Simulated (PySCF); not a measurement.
How long does PBE0 take for C3H7FSSe?

C3H7FSSe has 13 atoms, and is taken here as neutral and with spin multiplicity 1. An NMR calculation at the PBE0/pcSseg-1 level (168 basis functions) finished in 30 s in PySCF, on 1 thread of an Arm Neoverse V2. Every run below took under a minute.

Neighbour distances include: Se–S 2.73 Å, Se–F 1.88 Å, C–Se 1.94 Å, C–S 1.80 Å. NMR calculations, run with PySCF 2.14.0 (with in-house routines). Settings: density fitting. Hardware for each run: 1 thread of an Arm Neoverse V2.

Method  Basis                     Mean C shielding (ppm)  Mean H shielding (ppm)  HOMO–LUMO gap (eV)  Wall time  Notes
KT3     STO-3G (54 functions)     207.9                   31.64                   4.00                7.6 s      continuum solvent, methanol
PBE0    pcSseg-1 (168 functions)  160.1                   29.05                   5.34                30 s       also field gradients

No cost ratio is given, since the runs differ in settings.

Each time is the wall time of a single run on a shared host, where other jobs can slow it. Results belong to these settings; their convergence is not shown here.
